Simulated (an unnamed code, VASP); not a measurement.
# The cost of calculations on AgTlS2

The system is a crystal of composition AgTlS2. A run at the r²SCAN level (4 atoms, 11×11×5 k mesh) took 14 min in VASP, with 1 MPI rank on an Intel Xeon Platinum 8559C (Emerald Rapids).

Cell: 12 atoms, space group P-3m1, edges of 3.984, 3.984 and 18.657 Å, angles of 90°, 90° and 60°, 21.37 Å³ per atom. Single point with forces, stress, bands on a path, DOS, populations and fields on a grid, run with the unnamed code. Settings: plane waves to 420 eV with PAW; a 10×10×2 k mesh; no spin polarisation; started from an earlier run; PBE. Result: no gap, pressure −0.4 GPa, largest force 0.186 eV/Å.

Another cell: 4 atoms, space group P-3m1, edges of 3.611, 3.611 and 6.746 Å, angles of 90°, 90° and 60°, 19.05 Å³ per atom. Single point with forces and stress, computed with VASP 6.6.1. Settings: plane waves to 550 eV with PAW (Ag, S, Tl_d); an 11×11×5 k mesh; no spin polarisation. r²SCAN took 14 min with 1 MPI rank on an Intel Xeon Platinum 8559C (Emerald Rapids). Result: no gap, pressure 8.8 GPa, largest force 0.006 eV/Å.

The time of r²SCAN includes a first step with PBE, which took 3.2 min.

Each step of the r²SCAN run was launched with `mpirun -np 1 vasp_std > vasp.out`.

Each time is the wall time of a single run on a host shared with other jobs, which makes it rough. The results hold for the settings shown, and need not be converged.
